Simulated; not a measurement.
# How long does CCSD(T) take for C2H3KTe?

C2H3KTe has 7 atoms, and is taken here as neutral and with spin multiplicity 1. A run at the CCSD(T)/def2-TZVP level (163 basis functions) took 74 s, on 2 threads of an Arm Neoverse V1.

Neighbour distances include: K–Te 3.21 Å, C–Te 2.14 Å, K–C 3.09 to 3.10 Å, C–C 1.35 Å. Single points, run with an electronic-structure code. Settings: core potential. Each run used 2 threads of an Arm Neoverse V1.
- PBE0 (def2-TZVPD, 196 functions; also forces): 7.5 s; energy −945.75631 hartree, HOMO–LUMO gap 3.15 eV, dipole 9.95 D
- CCSD(T) (def2-TZVP, 163 functions; 11 frozen orbitals): 74 s; energy −944.66930 hartree, correlation energy −0.98371 hartree

No ratio is drawn from the two times, since the runs differ in settings.

The CCSD(T)/def2-TZVP run was launched with `dft run input.yaml --threads 2 --pin off --max-ram 4350MiB --events-out events.jsonl --progress --plain --runs-dir runs`.

Each time is the wall time of a single run on a host shared with other jobs, which makes it rough. The times of the program are those of a development build of December 2026. Unless noted, its times include a search for a lower state from other starts. Results belong to these settings; their convergence is not shown here.
